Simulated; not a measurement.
# How long does CCSD(T) take for C3H7AlSn?

C3H7AlSn (SMILES [SnH3][CH]=[C]1[CH2][AlH]1) has 12 atoms, and is taken here as neutral and with spin multiplicity 1. A run at the CCSD(T)/def2-TZVPP level (283 basis functions) finished in 6.6 min, on 4 threads of an Arm Neoverse V1. Every run below took under ten minutes.

Neighbour distances include: Sn–C 2.14 Å, Al–C 1.89 to 1.93 Å, C–C 1.33 to 1.54 Å, Sn–H 1.71 Å. Single points, run with an electronic-structure code. Settings: core potential. Each run used 4 threads of an Arm Neoverse V1.

| Method | Basis | Energy (hartree) | Correlation energy (hartree) | HOMO–LUMO gap (eV) | Dipole (D) | Wall time | Notes |
| --- | --- | --- | --- | --- | --- | --- | --- |
| PBE-D4 | def2-TZVPP (283 functions) | −574.88690 | – | 2.63 | 2.08 | 3.9 s | also forces |
| r²SCAN-D4 | def2-TZVPP (283 functions) | −575.16465 | – | 3.04 | 2.19 | 7.5 s | also forces |
| B3LYP-D4 | def2-TZVPP (283 functions) | −575.30256 | – | 4.09 | 2.27 | 8.5 s | also forces |
| PBE0-D4 | def2-TZVPP (283 functions) | −574.93285 | – | 4.46 | – | 4.9 s |  |
| ωB97X-V | def2-TZVPP (283 functions) | −575.08879 | – | 8.60 | – | 13 s |  |
| B2PLYP | def2-TZVPP (283 functions) | −574.74149 | – | – | – | 9.5 s | 12 frozen orbitals |
| MP2 | def2-QZVPP (533 functions) | −574.02540 | −1.14934 | – | – | 45 s | 12 frozen orbitals |
| CCSD(T) | def2-TZVPP (283 functions) | −573.83982 | −0.97742 | – | – | 6.6 min | 12 frozen orbitals |

At the same numerical settings on the same kind of machine, r²SCAN-D4/def2-TZVPP took about 1.9 times as long as PBE-D4/def2-TZVPP, and B3LYP-D4/def2-TZVPP about 2.2 times. No ratio to PBE-D4/def2-TZVPP is drawn for the other higher levels, since the runs differ in settings.

The CCSD(T)/def2-TZVPP run was launched with `dft run in.yaml --threads 4 --pin off --events-out ev --progress --plain --max-ram 10444MiB`.

Each time is the wall time of a single run on a shared host, where other jobs can slow it. The program was a development build of December 2026, and later builds may differ in speed. Unless noted, its times include a search for a lower state from other starts. Results belong to these settings; their convergence is not shown here.
